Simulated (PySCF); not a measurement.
Timings for C6H6GdO4: PBE, B3LYP and more

C6H6GdO4 has 17 atoms, and is taken here with a charge of +1 and with spin multiplicity 1. A run at the B3LYP level (203 basis functions) finished in 20 s in PySCF, on 4 threads of an Arm Neoverse V1, building on an earlier run. Every run below took under a minute.

Neighbour distances include: Gd–O 2.22 Å, Gd–C 3.25 Å, C–O 1.28 Å, C–C 1.40 Å. Single points with forces, computed with PySCF 2.14.0. Settings: Gd lcecp-1-SVP with ECP53, O def2-SVP, C def2-SVP, H def2-SVP (203 functions); density fitting; 7 f electrons in the core, outside the multiplicity; started from an earlier run. Each run used 4 threads of an Arm Neoverse V1.

Method  Energy (hartree)  HOMO–LUMO gap (eV)  Wall time
PBE     −568.04012        2.73                21 s
revPBE  −568.51243        2.77                20 s
HF      −565.22382        10.84               10 s
B3LYP   −568.63865        4.26                20 s

No ratio to PBE is drawn for B3LYP, because of a start from an earlier run.

The B3LYP run was launched with:
    OMP_NUM_THREADS=4 python run.py

Times are wall-clock times, each measured once on a shared host, where other jobs can slow it. Results belong to these settings; their convergence is not shown here.
